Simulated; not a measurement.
# What HF and r²SCAN cost for CH6Ge2S

CH6Ge2S (SMILES [CH3][Ge](=[S])[GeH3]) has 10 atoms, and is taken here as neutral and with spin multiplicity 1. A run at the r²SCAN-D4/def2-SVP level (126 basis functions) finished in 6.0 s, on 2 threads of an AMD EPYC (Zen 3). Every run below took under ten seconds.

Neighbour distances include: Ge–Ge 2.46 Å, Ge–S 2.06 Å, Ge–C 2.01 Å, Ge–H 1.50 to 1.51 Å. Single points, computed with an electronic-structure code. Hardware for each run: 2 threads of an AMD EPYC (Zen 3).
- r²SCAN-D4 (def2-SVP, 126 functions; no search from other starts): 6.0 s; energy −4593.19497 hartree
- HF (STO-3G, 56 functions): 1.6 s; energy −4537.60701 hartree

No ratio is drawn from the two times, since the runs differ in settings.

The r²SCAN-D4/def2-SVP run was launched with `dft run input.yaml --threads 2 --pin off --max-ram 4350MiB --events-out events.jsonl --progress --plain --runs-dir runs`.

Times are wall-clock times, each measured once on a shared host, where other jobs can slow it. The times of the program are those of a development build of December 2026. Unless noted, its times include a search for a lower state from other starts. The results hold for the settings shown, and need not be converged.
